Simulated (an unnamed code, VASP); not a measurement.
Cs2TlF3 at 2 levels of theory: results, times and hardware

The system is a crystal of composition Cs2TlF3. A relaxation of cell and atoms at the r²SCAN+rVV10 level (6 atoms, 8×8×8 k mesh) took 2.3 min in the unnamed code, on 2 threads of an Intel Xeon 6975P-C (Granite Rapids).

Starting cell: 6 atoms, space group Immm, edges of 8.472 Å, angles of 153.5°, 145.8° and 43.8°, 25.35 Å³ per atom. Relaxation of cell and atoms, run with the unnamed code. Further output: fields on a grid. Settings: plane waves to 500 eV with PAW; an 8×8×8 k mesh; no spin polarisation. r²SCAN+rVV10 took 2.3 min on 2 threads of an Intel Xeon 6975P-C (Granite Rapids). Result: relaxed volume 24.90 Å³/atom, gap 1.09 eV.

The cell is the same as at the start above. Single point with forces and stress, computed with VASP 6.6.1. Settings: plane waves to 600 eV with PAW (Cs_sv, F, Tl_d); a 6×6×6 k mesh; no spin polarisation; PBEsol. Result: gap 0.96 eV, pressure −0.1 GPa, largest force 0.010 eV/Å.

The r²SCAN+rVV10 run was launched with:
    dft run input.yaml --threads 2 --pin off --max-ram 2211MiB --backend cpu --events-out ev --progress --plain --runs-dir out

Each time is the wall time of a single run on a host shared with other jobs, which makes it rough. The times of the unnamed code are those of a development build of December 2026. Gaps are read on the k mesh, which can miss the band edges. The results hold for the settings shown, and need not be converged.
